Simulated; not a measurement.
# What PBE0 and CCSD(T) cost for C3H7LiSn

C3H7LiSn has 12 atoms, and is taken here as neutral and with spin multiplicity 1. A run at the CCSD(T)/def2-SVP level (112 basis functions) took 19 s, on 2 threads of an Arm Neoverse V1. Every run below took under a minute.

Neighbour distances include: Sn–C 2.31 to 2.33 Å, Li–Sn 2.56 Å, C–C 1.36 Å, Li–C 2.18 to 2.43 Å. Single points, computed with an electronic-structure code. Settings: core potential. Each one ran with 2 threads of an Arm Neoverse V1.
- PBE0 (def2-TZVPD, 247 functions; also forces): 11 s; energy −340.21543 hartree, HOMO–LUMO gap 4.91 eV, dipole 3.74 D
- MP2 (def2-TZVPP, 260 functions; 7 frozen orbitals): 8.7 s; energy −339.38863 hartree, correlation energy −0.89324 hartree
- CCSD(T) (def2-SVP, 112 functions; 7 frozen orbitals): 19 s; energy −338.97416 hartree, correlation energy −0.62354 hartree

No ratio to PBE0/def2-TZVPD is drawn for MP2/def2-TZVPP or CCSD(T)/def2-SVP, since the runs differ in settings.

The CCSD(T)/def2-SVP run was launched with `dft run input.yaml --threads 2 --pin off --max-ram 4350MiB --events-out events.jsonl --progress --plain --runs-dir runs`.

Each time is the wall time of a single run on a host shared with other jobs, which makes it rough. The times of the program are those of a development build of December 2026. Unless noted, its times include a search for a lower state from other starts. The results hold for the settings shown, and need not be converged.
